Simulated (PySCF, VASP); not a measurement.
# What G₀W₀@PBE0 cost for SiS

The system is SiS in a periodic box. A run at the G₀W₀@PBE0 level (2 atoms, 1×1×1 k mesh) needed 6.8 s in PySCF, on 2 threads of an Intel Xeon at 2.7 GHz, building on an earlier run.

Cell: 2 atoms, edges of 9.000, 9.000 and 11.000 Å, angles of 90°. Single points, run with PySCF 2.14.0. Settings: Gaussian basis cc-pvdz (all-electron); a 1×1×1 k mesh; no spin polarisation; integrals read from an earlier run. Each run used 2 threads of an Intel Xeon at 2.7 GHz.

| Method | Gap (eV) | Correlation energy (eV/atom) | Wall time | Notes |
| --- | --- | --- | --- | --- |
| RPA@PBE | – | −4.673 | 8.1 s | 10 frozen bands; time includes a second solve with a finite-size correction |
| G₀W₀@PBE0 | 9.96 | – | 6.8 s | 10 frozen bands |

No ratio is drawn from the two times, because of a start from an earlier run. The 9.96 eV of G₀W₀@PBE0 is a quasiparticle gap; its starting point has 5.74 eV.

Cell: 2 atoms, edges of 9.000, 9.000 and 11.000 Å, angles of 90°. Its atoms' positions may differ from those above. Single point with forces, run with VASP 6.6.1. Settings: plane waves to 400 eV with PAW (S, Si); a 1×1×1 k mesh; no spin polarisation; AM05 with 1 MPI rank on an Intel Xeon Platinum 8488C (Sapphire Rapids). Result: gap 3.79 eV, largest force 0.387 eV/Å.

AM05 includes a first step with PBE.

The G₀W₀@PBE0 run was launched with `OMP_NUM_THREADS=2 python -u run.py > log`.

Each time is the wall time of a single run on a shared host, where other jobs can slow it. Gaps lie between the cell's highest filled and lowest empty level on the k mesh. Results belong to these settings; their convergence is not shown here.
